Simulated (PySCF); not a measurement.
# C6H7FN at 2 levels of theory: results, times and hardware

C6H7FN (SMILES [NH2+]=C1C=CC(F)C=C1) has 15 atoms, and is taken here with a charge of +1 and with spin multiplicity 1. A run at the ωB97X-D3(BJ)/def2-TZVP level (290 basis functions) finished in 48 s in PySCF, on 1 thread of an Arm Neoverse N1. Every run below took under five minutes.

Neighbour distances include: C–F 1.35 Å, C–N 1.31 Å, C–C 1.35 to 1.49 Å, N–H 1.02 Å. Single points, run with PySCF 2.14.0 (with in-house routines). Settings: density fitting. Each one ran with 1 thread of an Arm Neoverse N1.

| Method | Basis | Energy (hartree) | HOMO–LUMO gap (eV) | Wall time |
| --- | --- | --- | --- | --- |
| PBE | def2-TZVPP (346 functions) | −386.86430 | 3.46 | 89 s |
| ωB97X-D3(BJ) | def2-TZVP (290 functions) | −387.45472 | 9.85 | 48 s |

No ratio is drawn from the two times, since the runs differ in settings.

Each time is the wall time of a single run on a shared host, where other jobs can slow it. The results hold for the settings shown, and need not be converged.
